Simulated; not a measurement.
# C6H10F2 at 2 levels of theory: results, times and hardware

C6H10F2 (SMILES FC(F)CC1CCC1) has 18 atoms, and is taken here as neutral and with spin multiplicity 1. A run at the r²SCAN-D4/def2-SVP level (162 basis functions) needed 2.8 s, on 4 threads of an Arm Neoverse V1.

Neighbour distances: C–F 1.36 Å, C–C 1.52 to 1.54 Å, C–H 1.09 to 1.10 Å. Single points, run with an electronic-structure code. Hardware for each run: 4 threads of an Arm Neoverse V1.

| Method | Basis | Energy (hartree) | Wall time | Notes |
| --- | --- | --- | --- | --- |
| r²SCAN-D4 | def2-SVP (162 functions) | −433.76704 | 2.8 s | no search from other starts |
| HF | STO-3G (50 functions) | −426.34182 | 0.24 s |  |

No ratio is drawn from the two times, since the runs differ in settings.

The r²SCAN-D4/def2-SVP run was launched with `dft run input.yaml --threads 4 --pin off --max-ram 7830MiB --events-out events.jsonl --progress --plain --runs-dir runs`.

Times are wall-clock times, each measured once on a host shared with other jobs, which makes it rough. The times of the program are those of a development build of December 2026. Unless noted, its times include a search for a lower state from other starts. Results belong to these settings; their convergence is not shown here.
